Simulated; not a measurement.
# How long does r²SCAN take for NbOBr3?

The system is a crystal of composition NbOBr3. A run at the r²SCAN level (20 atoms, 2×2×6 k mesh) finished in 3.0 min, on 1 thread of an Arm Neoverse V2. Every run below took under five minutes.

Cell: 20 atoms, space group P-42_1m, edges of 11.875, 11.875 and 3.938 Å, angles of 90°, 27.77 Å³ per atom. Single points with forces and stress, run with an electronic-structure code. Settings: no spin polarisation.

| Method | Basis | k mesh | Gap (eV) | Pressure (GPa) | Largest force (eV/Å) | Wall time | Hardware | Notes |
| --- | --- | --- | --- | --- | --- | --- | --- | --- |
| PBE | PAW, 420 eV | 2×2×4 | 1.97 | 0.2 | 0.339 | 11 s | 4 threads, Arm Neoverse V1 |  |
| r²SCAN | PAW, 500 eV | 2×2×6 | 2.26 | −1.3 | 0.635 | 3.0 min | 1 thread, Arm Neoverse V2 | also populations, fields on a grid and field gradients |

No ratio is drawn from the two times, since the runs differ in hardware and settings.

The r²SCAN run was launched with `dft run input.yaml --threads 1 --pin off --max-ram 2560MiB --backend cpu --events-out ev --progress --plain --runs-dir out`.

Times are wall-clock times, each measured once on a host shared with other jobs, which makes it rough. The times of the program are those of a development build of December 2026. Gaps are read on the k mesh, which can miss the band edges. Results belong to these settings; their convergence is not shown here.
